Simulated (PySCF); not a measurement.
# C2H2Cl3F3Si at 2 levels of theory: results, times and hardware

C2H2Cl3F3Si (SMILES FC(F)(F)[SiH2]C(Cl)(Cl)Cl) has 11 atoms, and is taken here as neutral and with spin multiplicity 1. An NMR calculation at the PBE0/pcSseg-1 level (191 basis functions) finished in 70 s in PySCF, on 1 thread of an Arm Neoverse N1. Every run below took under five minutes.

Neighbour distances: C–Cl 1.78 to 1.79 Å, Si–C 1.91 to 1.93 Å, C–F 1.34 Å, Si–H 1.48 Å. NMR calculations, run with PySCF 2.14.0 (with in-house routines). Settings: pcSseg-1 (191 functions); density fitting. Hardware for each run: 1 thread of an Arm Neoverse N1.

| Method | Mean C shielding (ppm) | Mean H shielding (ppm) | HOMO–LUMO gap (eV) | Wall time | Notes |
| --- | --- | --- | --- | --- | --- |
| KT3 | 62.8 | 27.03 | 5.17 | 59 s |  |
| PBE0 | 65.6 | 26.83 | 7.56 | 70 s | also field gradients and fields on a grid |

No cost ratio is given, since the runs differ in settings.

Times are wall-clock times, each measured once on a shared host, where other jobs can slow it. The results hold for the settings shown, and need not be converged.
